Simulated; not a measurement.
# Timings for Zn6Se4Cl4: PBE and PBE0

Zn6Se4Cl4 has 14 atoms, and is taken here as neutral and with spin multiplicity 3, which need not be its ground state. A run at the PBE0-D4/def2-TZVP level (628 basis functions) took 26 s, on one NVIDIA H100 GPU and 2 threads of an AMD EPYC 7R13 (Zen 3). Every run below took under a minute.

Neighbour distances: Zn–Se 2.37 to 2.65 Å, Zn–Zn 2.67 to 3.04 Å, Zn–Cl 2.13 to 2.39 Å. Single points, computed with an electronic-structure code. Settings: def2-TZVP (628 functions); unrestricted; no search from other starts; density fitting. Hardware for each run: one NVIDIA H100 GPU and 2 threads of an AMD EPYC 7R13 (Zen 3).

| Method | Energy (hartree) | Wall time | Notes |
| --- | --- | --- | --- |
| PBE-D4 | −22120.23923 | 16 s | started from an earlier run |
| PBE0-D4 | −22120.79266 | 26 s |  |

No cost ratio is given, since the runs differ in settings.

The PBE0-D4 run was launched with `dft run in.yaml --threads 2 --pin off --events-out ev --progress --plain --max-ram 22528MiB --backend cuda --devices 0, --max-vram 18GiB`.

Times are wall-clock times, each measured once on a shared host, where other jobs can slow it. Other jobs may have used the GPU too. The times of the program are those of a development build of December 2026. The results hold for the settings shown, and need not be converged.
